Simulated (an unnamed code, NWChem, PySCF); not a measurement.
# C5H8: results and run times by method

C5H8 (SMILES C1=CCCC1) has 13 atoms, and is taken here as neutral and with spin multiplicity 1. A run at the CCSD(T)/def2-TZVPP level (267 basis functions) took 2.8 min in the unnamed code, on 4 threads of an Arm Neoverse V1.

Neighbour distances: C–C 1.33 to 1.54 Å, C–H 1.08 to 1.10 Å. Single points, computed with the unnamed code. Each run used 4 threads of an Arm Neoverse V1.

| Method | Basis | Energy (hartree) | Correlation energy (hartree) | HOMO–LUMO gap (eV) | Dipole (D) | Wall time | Notes |
| --- | --- | --- | --- | --- | --- | --- | --- |
| BLYP-D4 | def2-TZVPP (267 functions) | −195.30902 | – | 5.30 | – | 2.3 s |  |
| revPBE-D4 | def2-TZVPP (267 functions) | −195.37101 | – | 5.34 | – | 2.1 s |  |
| B97M-V | def2-TZVPP (267 functions) | −195.40535 | – | 5.83 | – | 11 s |  |
| r²SCAN-D4 | def2-TZVPP (267 functions) | −195.27544 | – | 5.73 | 0.25 | 4.9 s | also forces |
| BHLYP-D4 | def2-TZVPP (267 functions) | −195.28237 | – | 9.59 | – | 2.9 s |  |
| HSE06-D4 | def2-TZVPP (267 functions) | −195.15191 | – | 6.68 | – | 3.2 s |  |
| PBE0-D4 | def2-TZVPP (267 functions) | −195.16468 | – | 7.47 | – | 3.0 s |  |
| B2PLYP | def2-TZVPP (267 functions) | −195.21075 | – | – | – | 6.0 s | 5 frozen orbitals |
| MP2 | def2-QZVPP (525 functions) | −194.94072 | −0.88323 | – | – | 29 s | 5 frozen orbitals |
| RPA@PBE | def2-TZVPP (267 functions) | −195.38160 | −1.37758 | – | – | 5.5 s | 5 frozen orbitals |
| CCSD(T) | def2-TZVPP (267 functions) | −194.96190 | −0.91310 | – | – | 2.8 min | 5 frozen orbitals |

On like hardware and at like settings, B2PLYP/def2-TZVPP took about 2.7 times as long as BLYP-D4/def2-TZVPP, RPA@PBE/def2-TZVPP about 2.4 times and CCSD(T)/def2-TZVPP about 74 times. No ratio to BLYP-D4/def2-TZVPP is drawn for r²SCAN-D4/def2-TZVPP or MP2/def2-QZVPP, since the runs differ in settings.

Another geometry was used too. Neighbour distances: C–C 1.33 to 1.55 Å, C–H 1.08 to 1.10 Å. Single points, computed with PySCF 2.14.0. Settings: density fitting. Each run used 4 threads of an AMD EPYC 7R43 (Zen 3).

| Method | Basis | Energy (hartree) | Correlation energy (hartree) | HOMO–LUMO gap (eV) | Dipole (D) | Notes |
| --- | --- | --- | --- | --- | --- | --- |
| PBE-D4 | def2-TZVPP (267 functions) | −195.13366 | – | 5.32 | 0.24 |  |
| r²SCAN-D4 | def2-TZVPP (267 functions) | −195.27555 | – | 5.74 | 0.26 |  |
| B3LYP-D4 | def2-TZVPP (267 functions) | −195.42032 | – | 7.03 | 0.23 |  |
| B2PLYP | def2-TZVPP (267 functions) | −195.21084 | – | – | – | 5 frozen orbitals |
| MP2 | cc-pVTZ (262 functions) | −194.87655 | −0.83309 | – | – | 5 frozen orbitals |
| CCSD(T) | cc-pVDZ (110 functions) | −194.75891 | −0.76671 | – | – | 5 frozen orbitals |

Neighbour distances: C–C 1.33 to 1.54 Å, C–H 1.08 to 1.10 Å. Single points with forces, computed with NWChem 7.3.0. Settings: def2-SVP (110 functions). Each run used 1 thread of an Intel Xeon 6975P-C (Granite Rapids).

| Method | Energy (hartree) | Correlation energy (hartree) | HOMO–LUMO gap (eV) | Dipole (D) | Notes |
| --- | --- | --- | --- | --- | --- |
| PBE | −194.91026 | – | – | 0.20 |  |
| HF | −193.83745 | – | 14.20 | 0.15 |  |
| PBE0 | −194.94793 | – | – | – |  |
| MP2 | −194.52166 | −0.68421 | – | – | 5 frozen orbitals |

The CCSD(T)/def2-TZVPP run was launched with `dft run in.yaml --threads 4 --pin off --events-out ev --progress --plain --max-ram 10444MiB`.

Times are wall-clock times, each measured once on a host shared with other jobs, which makes it rough. The unnamed code was a development build of December 2026, and later builds may differ in speed. Unless noted, its times include a search for a lower state from other starts. Results belong to these settings; their convergence is not shown here.
